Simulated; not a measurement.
# Timings for Si2H2F2: HF and r²SCAN

Si2H2F2 (SMILES F.F[Si]#[SiH]) has 6 atoms, and is taken here as neutral and with spin multiplicity 1. A run at the r²SCAN-D4/def2-SVP level (74 basis functions) finished in 2.3 s, on 1 thread of an AMD EPYC 7R43 (Zen 3).

Neighbour distances: Si–Si 2.28 Å, Si–F 1.73 Å, Si–H 1.52 Å, F–H 0.95 Å. No bond of normal length joins Si2HF and HF, which come within 1.65 Å. Single points, run with an electronic-structure code. Hardware for each run: 1 thread of an AMD EPYC 7R43 (Zen 3).
- r²SCAN-D4 (def2-SVP, 74 functions; no search from other starts): 2.3 s; energy −779.31005 hartree, HOMO–LUMO gap 0.50 eV
- HF (STO-3G, 30 functions): 0.22 s; energy −768.27716 hartree

No cost ratio is given, since the runs differ in settings.

The r²SCAN-D4/def2-SVP run was launched with `dft run input.yaml --threads 1 --pin off --max-ram 2610MiB --events-out events.jsonl --progress --plain --runs-dir runs`.

Times are wall-clock times, each measured once on a shared host, where other jobs can slow it. The times of the program are those of a development build of December 2026. Unless noted, its times include a search for a lower state from other starts. The results hold for the settings shown, and need not be converged.
